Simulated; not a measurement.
# Timings for CH2ClFIn: PBE, CCSD(T) and more

CH2ClFIn has 6 atoms, and is taken here as neutral and with spin multiplicity 2. A run at the CCSD(T)/def2-SVP level (82 basis functions) needed 48 s, on 1 thread of an Arm Neoverse N1. Every run below took under a minute.

Neighbour distances: In–Cl 2.35 Å, In–F 1.96 Å, In–C 2.11 Å, C–H 1.09 Å. Single points, computed with an electronic-structure code. Settings: def2-SVP (82 functions); unrestricted; core potential. Hardware for each run: 1 thread of an Arm Neoverse N1.

| Method | Energy (hartree) | Correlation energy (hartree) | Wall time | Notes |
| --- | --- | --- | --- | --- |
| PBE | −788.89596 | – | 5.1 s |  |
| SVWN5 | −786.42182 | – | 2.5 s |  |
| r²SCAN | −789.21531 | – | 13 s |  |
| HF | −786.95453 | – | 3.3 s |  |
| B3LYP | −789.31401 | – | 8.4 s |  |
| PBE0-D4 | −788.94413 | – | 8.1 s |  |
| ωB97M-V | −789.11216 | – | 35 s |  |
| B2PLYP | −788.69454 | – | 9.9 s | 11 frozen orbitals |
| MP2 | −787.46721 | −0.51268 | 2.9 s | 11 frozen orbitals |
| CCSD(T) | −787.51319 | −0.55866 | 48 s | 11 frozen orbitals |

No ratio to PBE is drawn for the higher levels, because of different settings or searches for a lower state. MP2 gives 92 % of the correlation energy of CCSD(T).

The CCSD(T) run was launched with `dft run run.yaml --threads 1 --pin off --max-ram 3480MiB --events-out events.jsonl --progress --plain --runs-dir runs`.

Times are wall-clock times, each measured once on a host shared with other jobs, which makes it rough. The program was a development build of December 2026, and later builds may differ in speed. Unless noted, its times include a search for a lower state from other starts. The results hold for the settings shown, and need not be converged.
